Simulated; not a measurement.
La34NO54 at 3 levels of theory: results, times and hardware

The system is a supercell of composition La34NO54 with a charge of −1 per cell. A run at the HSE06 level (89 atoms, 1×1×1 k mesh) finished in 38 s, on one NVIDIA H100 GPU and 4 threads of an AMD EPYC 7R13 (Zen 3), building on an earlier run.

Cell: 89 atoms, edges of 11.822, 11.822 and 12.376 Å, angles of 90°, 90° and 120°, 16.83 Å³ per atom. Single points with forces, computed with an electronic-structure code. Settings: no spin polarisation. Each run used one NVIDIA H100 GPU and 4 threads of an AMD EPYC 7R13 (Zen 3).

Method  Basis                         k mesh         Gap (eV)  Largest force (eV/Å)  Wall time  Notes
PBE     PAW (an earlier set), 420 eV  2×2×2 shifted  1.67      0.036                 19 s       started from an earlier run; also populations and analysis of states
r²SCAN  PAW (an earlier set), 500 eV  1×1×1          1.89      0.697                 6.1 s
HSE06   PAW (an earlier set), 420 eV  1×1×1          3.00      1.693                 38 s       started from an earlier run; also populations and analysis of states

No ratio to PBE is drawn for r²SCAN or HSE06, since the runs differ in settings.

Each time is the wall time of a single run on a shared host, where other jobs can slow it. Other jobs may have used the GPU too. The program was a development build of December 2026, and later builds may differ in speed. Gaps lie between the cell's highest filled and lowest empty level on the k mesh. Results belong to these settings; their convergence is not shown here.
